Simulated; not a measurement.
The cost of calculations on C2SeSn

C2SeSn (SMILES [C]=[C]=[Sn]=[Se]) has 4 atoms, and is taken here as neutral and with spin multiplicity 3, which need not be its ground state. A run at the r²SCAN-D4/def2-SVP level (86 basis functions) finished in 4.5 s, on 2 threads of an Arm Neoverse V2. Every run below took under a minute.

Neighbour distances: Sn–Se 2.54 Å, Sn–C 2.16 Å, C–C 1.21 Å. Single points, run with an electronic-structure code. Settings: unrestricted. Hardware for each run: 2 threads of an Arm Neoverse V2.

Method     Basis                    Energy (hartree)  Wall time  Notes
r²SCAN-D4  def2-SVP (86 functions)  −2691.56836       4.5 s      no search from other starts; core potential
HF         STO-3G (55 functions)    −8411.52276       12 s

No ratio is drawn from the two times, since the runs differ in settings. ⟨S²⟩ of the unrestricted determinant reaches 2.66, against 2.00 for a pure spin state.

The r²SCAN-D4/def2-SVP run was launched with:
    dft run input.yaml --threads 2 --pin off --max-ram 4350MiB --events-out events.jsonl --progress --plain --runs-dir runs

Each time is the wall time of a single run on a shared host, where other jobs can slow it. The times of the program are those of a development build of December 2026. Unless noted, its times include a search for a lower state from other starts. The results hold for the settings shown, and need not be converged.
